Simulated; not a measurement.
# What PBE and CCSD(T) cost for SiN2H9

SiN2H9 has 12 atoms, and is taken here with a charge of +1 and with spin multiplicity 1. A run at the CCSD(T)/def2-TZVPP level (230 basis functions) needed 35 s, on 4 threads of an AMD EPYC 7B13 (Zen 3).

Neighbour distances: Si–N 1.85 Å, Si–H 1.47 Å, N–H 1.02 to 1.11 Å. No bond of normal length joins NH3 and SiNH6, which come within 1.61 Å. Single points, computed with an electronic-structure code. Settings: def2-TZVPP (230 functions). Each run used 4 threads of an AMD EPYC 7B13 (Zen 3).

| Method | Energy (hartree) | Correlation energy (hartree) | HOMO–LUMO gap (eV) | Wall time | Notes |
| --- | --- | --- | --- | --- | --- |
| PBE-D4 | −403.97050 | – | – | 1.1 s |  |
| r²SCAN-D4 | −404.17272 | – | – | 1.9 s |  |
| B3LYP-D4 | −404.30807 | – | – | 1.4 s |  |
| PBE0-D4 | −404.01304 | – | 8.69 | 1.6 s |  |
| ωB97M-V | −404.17275 | – | – | 3.7 s |  |
| CCSD(T) | −403.60415 | −0.65617 | – | 35 s | 7 frozen orbitals |

With matching settings and hardware, r²SCAN-D4 took about 1.7 times as long as PBE-D4, ωB97M-V about 3.3 times and CCSD(T) about 31 times.

The CCSD(T) run was launched with `dft run in.yaml --threads 4 --pin off --events-out ev --progress --plain --max-ram 9574MiB`.

Each time is the wall time of a single run on a host shared with other jobs, which makes it rough. The times of the program are those of a development build of December 2026. Unless noted, its times include a search for a lower state from other starts. Results belong to these settings; their convergence is not shown here.
